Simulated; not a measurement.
What r²SCAN and CCSD(T) cost for C4H8F3P

C4H8F3P (SMILES CCPCC(F)(F)F) has 16 atoms, and is taken here as neutral and with spin multiplicity 1. A run at the CCSD(T)/def2-SVP level (156 basis functions) needed 56 s, on 4 threads of an Arm Neoverse V1. Every run below took under a minute.

Neighbour distances include: C–P 1.88 to 1.89 Å, C–F 1.34 to 1.35 Å, C–C 1.51 to 1.53 Å, P–H 1.43 Å. Single points, computed with an electronic-structure code. Hardware for each run: 4 threads of an Arm Neoverse V1.

Method   Basis                       Energy (hartree)  Correlation energy (hartree)  Wall time  Notes
MP2      def2-TZVPP (371 functions)  −796.98256        −1.57955                      11 s       12 frozen orbitals
CCSD(T)  def2-SVP (156 functions)    −796.06812        −1.33102                      56 s       12 frozen orbitals

No cost ratio is given, since the runs differ in settings.

Another geometry was used too. Neighbour distances include: C–P 1.86 to 1.88 Å, C–F 1.34 Å, C–C 1.50 to 1.52 Å, P–H 1.40 Å. Single point, run with an electronic-structure code. Settings: def2-SVP (156 functions); no search from other starts. r²SCAN-D4 took 2.1 s on 4 threads of an Arm Neoverse V1. Result: energy −797.43775 hartree.

The CCSD(T)/def2-SVP run was launched with:
    dft run input.yaml --threads 4 --pin off --max-ram 7830MiB --events-out events.jsonl --progress --plain --runs-dir runs

Each time is the wall time of a single run on a shared host, where other jobs can slow it. The program was a development build of December 2026, and later builds may differ in speed. Unless noted, its times include a search for a lower state from other starts. Results belong to these settings; their convergence is not shown here.
